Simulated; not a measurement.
# CaPbI4 at 5 levels of theory: results, times and hardware

The system is a crystal of composition CaPbI4. A run at the HSE06 level (6 atoms, 2×2×4 k mesh) needed 97 s, on 4 threads of an Arm Neoverse V2. Every run below took under five minutes.

Cell: 6 atoms, space group Cmmm, edges of 7.538, 7.538 and 4.739 Å, angles of 90°, 90° and 90.4°, 44.88 Å³ per atom. Single points with forces and stress, computed with an electronic-structure code. Settings: no spin polarisation.
- PBE (plane waves to 420 eV with PAW; 2×2×4 mesh; also fields on a grid): 5.9 s on 4 threads of an Arm Neoverse N1; gap 2.63 eV, pressure 0.5 GPa, largest force 0.041 eV/Å
- r²SCAN (plane waves to 500 eV with PAW; 4×4×6 mesh; also bands on a path and fields on a grid): 16 s on 4 threads of an Arm Neoverse V2; gap 3.09 eV, pressure 0.0 GPa, largest force 0.001 eV/Å
- HSE06 (plane waves to 420 eV with PAW; 2×2×4 mesh; also bands on a path): 97 s on 4 threads of an Arm Neoverse V2; gap 3.48 eV, pressure 0.1 GPa, largest force 0.042 eV/Å
- PBE0 (plane waves to 420 eV with PAW; 2×2×4 mesh; also bands on a path): 98 s on 4 threads of an Arm Neoverse V2; gap 4.15 eV, pressure 0.1 GPa, largest force 0.041 eV/Å

No ratio to PBE is drawn for r²SCAN, HSE06 or PBE0, since the runs differ in hardware and settings. The gap is 0.85 eV wider with HSE06 than with PBE.

Starting cell: 6 atoms, space group Cmmm, edges of 7.582, 7.582 and 4.778 Å, angles of 90°, 90° and 90.4°, 45.78 Å³ per atom. Relaxations of cell and atoms, computed with an electronic-structure code. Settings: a 4×4×6 k mesh; no spin polarisation. Each run used 4 threads of an Arm Neoverse V2.
- PBEsol (plane waves to 420 eV with PAW): 25 s; relaxed volume 43.08 Å³/atom, gap 2.60 eV
- r²SCAN (plane waves to 500 eV with PAW): 49 s; relaxed volume 44.88 Å³/atom, gap 3.09 eV

No ratio is drawn from the two times, since the runs differ in settings.

The HSE06 run was launched with `dft run input.yaml --threads 4 --pin off --max-ram 5529MiB --backend cpu --events-out ev --progress --plain --runs-dir out`.

Each time is the wall time of a single run on a host shared with other jobs, which makes it rough. The program was a development build of December 2026, and later builds may differ in speed. Gaps are read on the k mesh, which can miss the band edges. Results belong to these settings; their convergence is not shown here.
